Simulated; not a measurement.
What PBE and r²SCAN cost for NbZnH2O4

The system is a crystal of composition NbZnH2O4. A run at the r²SCAN level (8 atoms, 12×12×4 k mesh) needed 7.9 min, on 1 thread of an Intel Xeon at 2.5 GHz (Skylake/Cascade Lake). Every run below took under ten minutes.

Cell: 8 atoms, space group P3m1, edges of 3.135, 3.135 and 10.154 Å, angles of 90°, 90° and 120°, 10.80 Å³ per atom. Single points with forces, stress, bands on a path, DOS, Bader charges and populations, computed with an electronic-structure code. Settings: a 12×12×4 k mesh. Each one ran with 1 thread of an Intel Xeon at 2.5 GHz (Skylake/Cascade Lake).

Method      Basis        Gap (eV)  Pressure (GPa)  Largest force (eV/Å)  Net moment (μB)  Wall time  Notes
PBE-D3(BJ)  PAW, 420 eV  none      0.0             0.003                 1.09             8.3 min    spin-polarised; started from an earlier run; also fields on a grid
r²SCAN      PAW, 500 eV  none      −2.4            0.492                 –                7.9 min    no spin polarisation

No cost ratio is given, since the runs differ in settings.

The r²SCAN run was launched with:
    dft run input.yaml --threads 1 --pin off --max-ram 2560MiB --backend cpu --events-out ev --progress --plain --runs-dir out

Each time is the wall time of a single run on a shared host, where other jobs can slow it. The times of the program are those of a development build of December 2026. With spin, its times can include a search for a lower state. The results hold for the settings shown, and need not be converged.
